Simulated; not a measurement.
# How long does HSE06 take for NaSi15C15?

The system is a supercell of composition NaSi15C15 with a charge of −2 per cell. A run at the HSE06 level (31 atoms, 1×1×1 shifted k mesh) finished in 23 s, on one NVIDIA H100 GPU and 2 threads of an AMD EPYC 7R13 (Zen 3), building on an earlier run.

Cell: 31 atoms, edges of 6.188, 6.188 and 10.129 Å, angles of 90°, 90° and 120°, 10.83 Å³ per atom. Single points with forces, computed with an electronic-structure code. Settings: a 1×1×1 shifted k mesh; spin-polarised; total moment held. Each one ran with one NVIDIA H100 GPU and 2 threads of an AMD EPYC 7R13 (Zen 3).
- PBE (plane waves to 550 eV with PAW (an earlier set)): 2.1 s; gap 0.51 eV, largest force 0.023 eV/Å, net moment 1.00 μB
- r²SCAN (plane waves to 500 eV with PAW (an earlier set)): 2.5 s; gap 0.88 eV, largest force 0.199 eV/Å, net moment 1.00 μB
- HSE06 (plane waves to 420 eV with PAW (an earlier set); started from an earlier run; also populations, field gradients and analysis of states): 23 s; largest force 0.265 eV/Å

No ratio to PBE is drawn for r²SCAN or HSE06, since the runs differ in settings. At one k point in this cell, the results of HSE06 may be off.

Each time is the wall time of a single run on a host shared with other jobs, which makes it rough. Other jobs may have used the GPU too. The program was a development build of December 2026, and later builds may differ in speed. With spin, its times can include a search for a lower state. Gaps lie between the cell's highest filled and lowest empty level on the k mesh. The 1×1×1 mesh is coarse, and a denser one would cost more. Results belong to these settings; their convergence is not shown here.
